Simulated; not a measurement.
# Timings for MgTe: PBE and r²SCAN

The system is a crystal of composition MgTe. A run at the r²SCAN level (12 atoms, 6×6×2 k mesh) needed 6.1 min, on 1 thread of an Intel Xeon 6975P-C (Granite Rapids). Every run below took under ten minutes.

Cell: 12 atoms, space group P3m1, edges of 4.607, 4.607 and 22.507 Å, angles of 90°, 90° and 120°, 34.47 Å³ per atom. Single points, run with an electronic-structure code. Settings: a 6×6×2 k mesh; no spin polarisation. Each run used 1 thread of an Intel Xeon 6975P-C (Granite Rapids).

| Method | Basis | Gap (eV) | Pressure (GPa) | Largest force (eV/Å) | Wall time | Notes |
| --- | --- | --- | --- | --- | --- | --- |
| PBE | PAW, 420 eV | 2.36 | – | – | 90 s | started from an earlier run; also analysis of states |
| r²SCAN | PAW, 500 eV | 3.04 | −0.7 | 0.007 | 6.1 min | also forces, stress, bands on a path, DOS and populations |

No cost ratio is given, since the runs differ in settings.

The r²SCAN run was launched with `dft run input.yaml --threads 1 --pin off --max-ram 2560MiB --backend cpu --events-out ev --progress --plain --runs-dir out`.

Each time is the wall time of a single run on a host shared with other jobs, which makes it rough. The times of the program are those of a development build of December 2026. Gaps are read on the k mesh, which can miss the band edges. Results belong to these settings; their convergence is not shown here.
